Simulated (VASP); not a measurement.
# What PBE and r²SCAN cost for Cs4La3B

The system is a crystal of composition Cs4La3B. A run at the r²SCAN level (8 atoms, 6×6×4 k mesh) finished in 33 min in VASP, with 1 MPI rank on an Intel Xeon.

Cell: 8 atoms, space group P6mm, edges of 5.962, 5.962 and 12.892 Å, angles of 90°, 90° and 120°, 49.60 Å³ per atom. Single points with forces and stress, run with VASP 6.6.1. Settings: no spin polarisation.

| Method | Basis | k mesh | Gap (eV) | Pressure (GPa) | Largest force (eV/Å) | Wall time | Hardware |
| --- | --- | --- | --- | --- | --- | --- | --- |
| PBE | PAW (B, Cs_sv, La), 500 eV | 6×6×2 | none | 0.0 | 0.024 | 6.5 min | 1 MPI rank, AMD EPYC (Zen 5) |
| r²SCAN | PAW (B, Cs_sv, La), 550 eV | 6×6×4 | none | −0.1 | 0.111 | 33 min | 1 MPI rank, Intel Xeon |

No ratio is drawn from the two times, since the runs differ in hardware and settings. The time of r²SCAN includes a first step with PBE, which took 9.9 min.

Each step of the r²SCAN run was launched with `mpirun -np 1 vasp_std > vasp.out`.

Each time is the wall time of a single run on a host shared with other jobs, which makes it rough. Results belong to these settings; their convergence is not shown here.
